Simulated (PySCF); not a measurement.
# Timings for C4H11ClSi2: PBE and PBE0

C4H11ClSi2 (SMILES C=C(C)[SiH](Cl)C[SiH3]) has 18 atoms, and is taken here as neutral and with spin multiplicity 1. A TDDFT calculation at the PBE0/def2-SVPD level (243 basis functions) needed 80 s in PySCF, on 1 thread of an Arm Neoverse N1. Every run below took under five minutes.

Neighbour distances include: Si–Cl 2.03 Å, Si–C 1.89 to 1.91 Å, C–C 1.33 to 1.50 Å, Si–H 1.46 to 1.47 Å. TDDFT calculations with polarisability, computed with PySCF 2.14.0 (with in-house routines). Settings: density fitting. Each run used 1 thread of an Arm Neoverse N1.
- PBE (6-31G*, 132 functions; 3 singlets and 5 triplets): 45 s; lowest singlet excitation 6.05 eV, HOMO–LUMO gap 5.34 eV
- PBE0 (def2-SVPD, 243 functions; 6 singlets and 2 triplets): 80 s; lowest singlet excitation 6.41 eV, HOMO–LUMO gap 7.25 eV

No ratio is drawn from the two times, since the runs differ in settings.

Each time is the wall time of a single run on a host shared with other jobs, which makes it rough. Results belong to these settings; their convergence is not shown here.
